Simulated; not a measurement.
# What HF and r²SCAN cost for C6H7BS

C6H7BS (SMILES C=CC1=CBC(S)=C1) has 15 atoms, and is taken here as neutral and with spin multiplicity 1. A run at the r²SCAN-D4/def2-SVP level (151 basis functions) finished in 6.6 s, on 2 threads of an Intel Xeon at 2.5 GHz (Skylake/Cascade Lake). Every run below took under ten seconds.

Neighbour distances include: C–S 1.75 Å, C–C 1.33 to 1.48 Å, B–C 1.54 to 1.59 Å, S–H 1.33 Å. Single points, run with an electronic-structure code. Each one ran with 2 threads of an Intel Xeon at 2.5 GHz (Skylake/Cascade Lake).

| Method | Basis | Energy (hartree) | HOMO–LUMO gap (eV) | Wall time | Notes |
| --- | --- | --- | --- | --- | --- |
| r²SCAN-D4 | def2-SVP (151 functions) | −655.32076 | 1.28 | 6.6 s | no search from other starts |
| HF | STO-3G (51 functions) | −645.94498 | – | 1.0 s |  |

No cost ratio is given, since the runs differ in settings.

The r²SCAN-D4/def2-SVP run was launched with `dft run input.yaml --threads 2 --pin off --max-ram 5220MiB --events-out events.jsonl --progress --plain --runs-dir runs`.

Each time is the wall time of a single run on a shared host, where other jobs can slow it. The times of the program are those of a development build of December 2026. Unless noted, its times include a search for a lower state from other starts. Results belong to these settings; their convergence is not shown here.
